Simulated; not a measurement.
# What PBE and HSE06 cost for Ag10Ga6As7

The system is an interface cell of composition Ag10Ga6As7. A run at the HSE06 level (23 atoms, 4×4×1 k mesh) finished in 2.1 min, on 8 threads of an Intel Xeon Platinum 8488C (Sapphire Rapids), building on an earlier run.

Cell: 23 atoms, edges of 3.997, 3.997 and 29.028 Å, angles of 90°. Single points, run with an electronic-structure code. Settings: plane waves to 420 eV with PAW; no spin polarisation. Hardware for each run: 8 threads of an Intel Xeon Platinum 8488C (Sapphire Rapids).
- PBE (8×8×1 mesh): 14 s; no gap
- HSE06 (4×4×1 mesh; started from an earlier run; also fields on a grid): 2.1 min; no gap

No ratio is drawn from the two times, since the runs differ in settings.

The HSE06 run was launched with `dft run input.yaml --threads 8 --pin off --max-ram 23552MiB --backend cpu --events-out ev --progress --plain --runs-dir out`.

Times are wall-clock times, each measured once on a host shared with other jobs, which makes it rough. The program was a development build of December 2026, and later builds may differ in speed. Results belong to these settings; their convergence is not shown here.
